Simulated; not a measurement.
# Timings for TiH2O: PBE, RPA@PBE and more

TiH2O has 4 atoms, and is taken here with a charge of +1 and with spin multiplicity 4, which need not be its ground state. A run at the RPA@PBE/def2-SVP level (55 basis functions) finished in 51 s, on 1 thread of an Arm Neoverse V2. Every run below took under five minutes.

Neighbour distances: Ti–O 2.23 Å, Ti–H 2.32 Å, O–H 0.98 Å. Single points, run with an electronic-structure code. Settings: def2-SVP (55 functions); unrestricted. Each run used 1 thread of an Arm Neoverse V2.

| Method | Energy (hartree) | Correlation energy (hartree) | Wall time | Notes |
| --- | --- | --- | --- | --- |
| PBE | −924.99204 | – | 59 s |  |
| r²SCAN | −925.23416 | – | 2.1 min |  |
| HF | −923.96500 | – | 15 s |  |
| B3LYP | −925.31744 | – | 13 s |  |
| PBE0 | −925.01448 | – | 11 s |  |
| ωB97M-V | −925.20465 | – | 2.1 min |  |
| B2PLYP | −924.98219 | – | 36 s | 10 frozen orbitals |
| RPA@PBE | −924.33393 | −0.45933 | 51 s | 10 frozen orbitals |

No ratio to PBE is drawn for the higher levels, because of searches for a lower state. ⟨S²⟩ of the unrestricted determinant reaches 3.96, against 3.75 for a pure spin state.

The RPA@PBE run was launched with `dft run in.yaml --threads 1 --pin off --events-out ev --progress --plain --max-ram 2393MiB`.

Each time is the wall time of a single run on a host shared with other jobs, which makes it rough. The program was a development build of December 2026, and later builds may differ in speed. Unless noted, its times include a search for a lower state from other starts. Results belong to these settings; their convergence is not shown here.
